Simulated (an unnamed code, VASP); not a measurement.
# How long does HSE06 take for GeSi?

The system is a crystal of composition GeSi. A run at the HSE06 level (4 atoms, 6×6×4 k mesh) took 47 s in the unnamed code, on 4 threads of an Intel Xeon 6975P-C (Granite Rapids).

Cell: 4 atoms, space group P-6m2, edges of 3.903, 3.903 and 6.443 Å, angles of 90°, 90° and 120°, 21.25 Å³ per atom. Single points with forces and stress, computed with the unnamed code. Settings: no spin polarisation.

| Method | Basis | k mesh | Gap (eV) | Pressure (GPa) | Largest force (eV/Å) | Wall time | Hardware | Notes |
| --- | --- | --- | --- | --- | --- | --- | --- | --- |
| PBEsol | PAW, 420 eV | 12×12×6 | 0.28 | 0.0 | 0.001 | 8.8 s | 2 threads, AMD EPYC 7R43 (Zen 3) | also bands on a path |
| r²SCAN | PAW, 500 eV | 12×12×6 | 0.58 | 0.3 | 0.013 | 14 s | 2 threads, AMD EPYC 7R43 (Zen 3) |  |
| HSE06 | PAW, 420 eV | 6×6×4 | 0.93 | 0.6 | 0.010 | 47 s | 4 threads, Intel Xeon 6975P-C (Granite Rapids) | also bands on a path |

No ratio to PBEsol is drawn for r²SCAN or HSE06, since the runs differ in hardware or settings.

Starting cell: 4 atoms, space group P-6m2, edges of 3.905, 3.905 and 6.450 Å, angles of 90°, 90° and 120°, 21.29 Å³ per atom. Relaxations of cell and atoms, run with VASP 6.6.1. Settings: no spin polarisation. Each run used 1 MPI rank on an Intel Xeon.

| Method | Basis | k mesh | Relaxed volume (Å³/atom) | Gap (eV) |
| --- | --- | --- | --- | --- |
| PBE | PAW (Ge_d, Si), 500 eV | 12×12×6 | 21.91 | 0.36 |
| r²SCAN | PAW (Ge_d, Si), 550 eV | 9×9×4 | 21.32 | 0.62 |

The HSE06 run was launched with `dft run input.yaml --threads 4 --pin off --max-ram 10240MiB --backend cpu --events-out ev --progress --plain --runs-dir out`.

Each time is the wall time of a single run on a shared host, where other jobs can slow it. The times of the unnamed code are those of a development build of December 2026. Gaps are read on the k mesh, which can miss the band edges. Results belong to these settings; their convergence is not shown here.
